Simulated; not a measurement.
C3H7FOSi2 at 4 levels of theory: results, times and hardware

C3H7FOSi2 (SMILES CC1=C[SiH](F)O[SiH2]1) has 14 atoms, and is taken here as neutral and with spin multiplicity 1. A run at the CCSD(T)/def2-SVP level (141 basis functions) took 22 s, on 4 threads of an Arm Neoverse V1. Every run below took under a minute.

Neighbour distances include: Si–F 1.62 Å, Si–O 1.67 to 1.68 Å, Si–C 1.86 to 1.90 Å, C–C 1.36 to 1.50 Å. Single points, computed with an electronic-structure code. Each one ran with 4 threads of an Arm Neoverse V1.

Method   Basis                       Energy (hartree)  Correlation energy (hartree)  HOMO–LUMO gap (eV)  Dipole (D)  Wall time  Notes
PBE0     def2-SVPD (210 functions)   −871.77676        –                             7.00                3.17        6.0 s      also forces
MP2      def2-TZVPP (337 functions)  −871.36075        −1.20218                      –                   –           8.4 s      15 frozen orbitals
CCSD(T)  def2-SVP (141 functions)    −870.62516        −1.03872                      –                   –           22 s       15 frozen orbitals

No ratio to PBE0/def2-SVPD is drawn for MP2/def2-TZVPP or CCSD(T)/def2-SVP, since the runs differ in settings.

Another geometry was used too. Neighbour distances include: Si–F 1.61 Å, Si–O 1.63 to 1.64 Å, Si–C 1.88 to 1.90 Å, C–C 1.34 to 1.49 Å. Single point, run with an electronic-structure code. Settings: def2-SVP (141 functions); no search from other starts. r²SCAN-D4 took 2.0 s on 4 threads of an Arm Neoverse V1. Result: energy −872.10831 hartree.

The CCSD(T)/def2-SVP run was launched with:
    dft run input.yaml --threads 4 --pin off --max-ram 7830MiB --events-out events.jsonl --progress --plain --runs-dir runs

Times are wall-clock times, each measured once on a shared host, where other jobs can slow it. The program was a development build of December 2026, and later builds may differ in speed. Unless noted, its times include a search for a lower state from other starts. The results hold for the settings shown, and need not be converged.
